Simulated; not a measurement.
# What PBE and CCSDT(Q) cost for GeSiCl

GeSiCl has 3 atoms, and is taken here with a charge of +1 and with spin multiplicity 1. A run at the CCSDT(Q)/cc-pVDZ level (63 basis functions) finished in 18 s, on 1 thread of an Arm Neoverse V1.

Neighbour distances: Ge–Cl 2.42 Å, Ge–Si 2.37 Å, Si–Cl 2.27 Å. Single points, run with an electronic-structure code. Settings: cc-pVDZ (63 functions). Hardware for each run: 1 thread of an Arm Neoverse V1.

| Method | Energy (hartree) | Correlation energy (hartree) | Wall time | Notes |
| --- | --- | --- | --- | --- |
| PBE | −2825.72021 | – | 16 s | unrestricted |
| r²SCAN | −2826.28748 | – | 54 s | unrestricted |
| HF | −2823.49366 | – | 7.0 s | unrestricted |
| B3LYP | −2826.44011 | – | 18 s | unrestricted |
| HSE06 | −2825.81475 | – | 25 s | unrestricted |
| PBE0 | −2825.82739 | – | 13 s | unrestricted |
| B2PLYP | −2825.67596 | – | 19 s | 24 frozen orbitals; unrestricted |
| RPA@PBE | −2823.91587 | −0.46372 | 21 s | 24 frozen orbitals; unrestricted |
| SC-NEVPT2(4,5) | −2823.74736 | – | 18 s | frozen core; also forces |
| CCSD(T) | −2823.79575 | −0.30210 | 35 s | 24 frozen orbitals; unrestricted |
| CCSDT | −2823.79770 | −0.31499 | 63 s | 24 frozen orbitals; also forces |
| CCSDT(Q) | −2823.79878 | −0.31607 | 18 s | 24 frozen orbitals |

No ratio to PBE is drawn for the higher levels, because of different settings or searches for a lower state. ⟨S²⟩ of the unrestricted determinant reaches 0.87, against 0.00 for a pure spin state. The T1 diagnostic reaches 0.094, so coupled cluster is less dependable here than usual.

The CCSDT(Q) run was launched with `dft run in.yaml --threads 1 --pin off --events-out ev --progress --plain --max-ram 2393MiB`.

Each time is the wall time of a single run on a shared host, where other jobs can slow it. The times of the program are those of a development build of December 2026. Unless noted, its times include a search for a lower state from other starts. Results belong to these settings; their convergence is not shown here.
